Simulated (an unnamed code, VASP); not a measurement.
The cost of calculations on CoI2F6

The system is a crystal of composition CoI2F6. A run at the HSE06 level (9 atoms, 6×6×6 k mesh) needed 8.3 min in the unnamed code, on 2 threads of an Intel Xeon 6975P-C (Granite Rapids).

Cell: 9 atoms, space group Fm-3m, edges of 6.392 Å, angles of 60°, 20.52 Å³ per atom. Single point with forces, stress, bands on a path, DOS, Bader charges, populations and fields on a grid, run with the unnamed code. Settings: plane waves to 420 eV with PAW; a 6×6×6 k mesh; no spin polarisation. HSE06 took 8.3 min on 2 threads of an Intel Xeon 6975P-C (Granite Rapids). Result: no gap, pressure −2.7 GPa, largest force 0.574 eV/Å.

The forces show that the atoms are well away from equilibrium.

The cell is the same as above. Single point with forces and stress, computed with VASP 6.6.1. Settings: plane waves to 600 eV with PAW (Co, F, I); a 7×7×7 k mesh; no spin polarisation; PBE. Result: no gap, pressure −0.1 GPa, largest force 0.759 eV/Å.

The forces show that the atoms are well away from equilibrium.

The HSE06 run was launched with:
    dft run input.yaml --threads 2 --pin off --max-ram 5632MiB --backend cpu --events-out ev --progress --plain --runs-dir out

Each time is the wall time of a single run on a host shared with other jobs, which makes it rough. The unnamed code was a development build of December 2026, and later builds may differ in speed. The results hold for the settings shown, and need not be converged.
